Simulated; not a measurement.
# How long does r²SCAN take for C2H3AlN?

C2H3AlN has 7 atoms, and is taken here as neutral and with spin multiplicity 2. A run at the r²SCAN-D4/def2-SVP level (75 basis functions) needed 3.3 s, on 1 thread of an Arm Neoverse V2.

Neighbour distances include: Al–N 1.84 Å, Al–C 1.98 to 2.24 Å, C–N 1.32 Å, C–C 1.42 Å. Single points, computed with an electronic-structure code. Settings: unrestricted. Hardware for each run: 1 thread of an Arm Neoverse V2.
- r²SCAN-D4 (def2-SVP, 75 functions; no search from other starts): 3.3 s; energy −374.82434 hartree
- HF (STO-3G, 27 functions): 0.16 s; energy −369.24175 hartree

No cost ratio is given, since the runs differ in settings. ⟨S²⟩ of the unrestricted determinant reaches 1.05, against 0.75 for a pure spin state.

The r²SCAN-D4/def2-SVP run was launched with `dft run input.yaml --threads 1 --pin off --max-ram 2610MiB --events-out events.jsonl --progress --plain --runs-dir runs`.

Each time is the wall time of a single run on a host shared with other jobs, which makes it rough. The times of the program are those of a development build of December 2026. Unless noted, its times include a search for a lower state from other starts. Results belong to these settings; their convergence is not shown here.
